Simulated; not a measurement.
# C2HF3S: results and run times by method

C2HF3S (SMILES F.FC#CSF) has 7 atoms, and is taken here as neutral and with spin multiplicity 1. A run at the r²SCAN-D4/def2-SVP level (93 basis functions) needed 2.8 s, on 1 thread of an Intel Xeon at 2.7 GHz.

Neighbour distances include: S–F 1.67 Å, C–S 1.67 Å, C–F 1.29 Å, C–C 1.21 Å. No bond of normal length joins C2F2S and HF, which come within 2.76 Å. Single points, computed with an electronic-structure code. Each run used 1 thread of an Intel Xeon at 2.7 GHz.
- r²SCAN-D4 (def2-SVP, 93 functions; no search from other starts): 2.8 s; energy −773.76147 hartree, HOMO–LUMO gap 3.08 eV
- HF (STO-3G, 35 functions): 0.26 s; energy −762.48828 hartree

No ratio is drawn from the two times, since the runs differ in settings.

The r²SCAN-D4/def2-SVP run was launched with `dft run input.yaml --threads 1 --pin off --max-ram 2610MiB --events-out events.jsonl --progress --plain --runs-dir runs`.

Each time is the wall time of a single run on a shared host, where other jobs can slow it. The program was a development build of December 2026, and later builds may differ in speed. Unless noted, its times include a search for a lower state from other starts. Results belong to these settings; their convergence is not shown here.
